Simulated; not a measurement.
How long does r²SCAN take for C4H5BrF2?

C4H5BrF2 (SMILES FCC=C(Br)CF) has 12 atoms, and is taken here as neutral and with spin multiplicity 1. A run at the r²SCAN-D4/def2-SVP level (141 basis functions) took 2.1 s, on 4 threads of an Arm Neoverse V1. Every run below took under ten seconds.

Neighbour distances: C–Br 1.91 Å, C–F 1.37 Å, C–C 1.32 to 1.50 Å, C–H 1.08 to 1.10 Å. Single points, computed with an electronic-structure code. Hardware for each run: 4 threads of an Arm Neoverse V1.

Method     Basis                     Energy (hartree)  Wall time  Notes
r²SCAN-D4  def2-SVP (141 functions)  −2928.46718       2.1 s      no search from other starts
HF         STO-3G (53 functions)     −2893.22331       0.24 s

No cost ratio is given, since the runs differ in settings.

The r²SCAN-D4/def2-SVP run was launched with:
    dft run input.yaml --threads 4 --pin off --max-ram 7830MiB --events-out events.jsonl --progress --plain --runs-dir runs

Each time is the wall time of a single run on a shared host, where other jobs can slow it. The times of the program are those of a development build of December 2026. Unless noted, its times include a search for a lower state from other starts. The results hold for the settings shown, and need not be converged.
